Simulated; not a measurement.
Rh3 at 9 levels of theory: results, times and hardware

Rh3 has 3 atoms, and is taken here as neutral and with spin multiplicity 4, which need not be its ground state. A run at the RPA@PBE/def2-TZVP level (120 basis functions) finished in 6.0 s, on 4 threads of an Arm Neoverse V1, building on an earlier run. Every run below took under five minutes.

Neighbour distances: Rh–Rh 2.36 Å. Single points, computed with an electronic-structure code. Settings: unrestricted. Hardware for each run: 4 threads of an Arm Neoverse V1.

Method      Basis                      Energy (hartree)  Correlation energy (hartree)  Wall time  Notes
PBE-D4      def2-TZVP (120 functions)  −331.74780        –                             5.0 s      no search from other starts; core potential; started from an earlier run
revPBE-D4   def2-TZVP (120 functions)  −331.86573        –                             5.5 s      no search from other starts; core potential; started from an earlier run
B97M-V      def2-TZVP (120 functions)  −331.60629        –                             46 s       no search from other starts; core potential; started from an earlier run
r²SCAN-D4   def2-TZVP (120 functions)  −331.76791        –                             21 s       no search from other starts; core potential; started from an earlier run
HF          STO-3G (81 functions)      −13919.17814      –                             17 s       no search from other starts
B3LYP-D4    def2-TZVP (120 functions)  −331.74776        –                             13 s       no search from other starts; core potential; started from an earlier run
PBE0-D4     def2-TZVP (120 functions)  −331.57633        –                             22 s       core potential; started from an earlier run
r²SCAN0-D4  def2-TZVP (120 functions)  −331.56621        –                             64 s       no search from other starts; core potential; started from an earlier run
RPA@PBE     def2-TZVP (120 functions)  −330.96474        −2.08034                      6.0 s      no frozen orbitals; no search from other starts; core potential; started from an earlier run

No ratio to PBE-D4/def2-TZVP is drawn for the higher levels, because of different settings or a start from an earlier run. ⟨S²⟩ of the unrestricted determinant reaches 7.64, against 3.75 for a pure spin state.

The RPA@PBE/def2-TZVP run was launched with:
    dft run in.yaml --threads 4 --pin off --events-out ev --progress --plain --max-ram 3916MiB

Times are wall-clock times, each measured once on a shared host, where other jobs can slow it. The program was a development build of December 2026, and later builds may differ in speed. Unless noted, its times include a search for a lower state from other starts. The results hold for the settings shown, and need not be converged.
